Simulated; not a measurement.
# Sn21H31Br at 2 levels of theory: results, times and hardware

Sn21H31Br has 53 atoms, and is taken here as neutral and with spin multiplicity 3, which need not be its ground state. A run at the PBE0-D4/def2-TZVP level (1284 basis functions) needed 62 s, on one NVIDIA H100 GPU and 10 threads of an AMD EPYC 7R13 (Zen 3). Every run below took under five minutes.

Neighbour distances: Sn–Sn 2.79 to 2.82 Å, Sn–Br 2.56 Å, Sn–H 1.72 to 1.73 Å. Single points, run with an electronic-structure code. Settings: def2-TZVP (1284 functions); unrestricted; no search from other starts; density fitting; core potential. Each run used one NVIDIA H100 GPU and 10 threads of an AMD EPYC 7R13 (Zen 3).

| Method | Energy (hartree) | Wall time | Notes |
| --- | --- | --- | --- |
| PBE-D4 | −7093.10309 | 23 s | started from an earlier run |
| PBE0-D4 | −7093.41595 | 62 s |  |

No cost ratio is given, since the runs differ in settings.

The PBE0-D4 run was launched with `dft run in.yaml --threads 10 --pin off --events-out ev --progress --plain --max-ram 110592MiB --backend cuda --devices 0, --max-vram 75GiB`.

Each time is the wall time of a single run on a shared host, where other jobs can slow it. The program was a development build of December 2026, and later builds may differ in speed. Results belong to these settings; their convergence is not shown here.
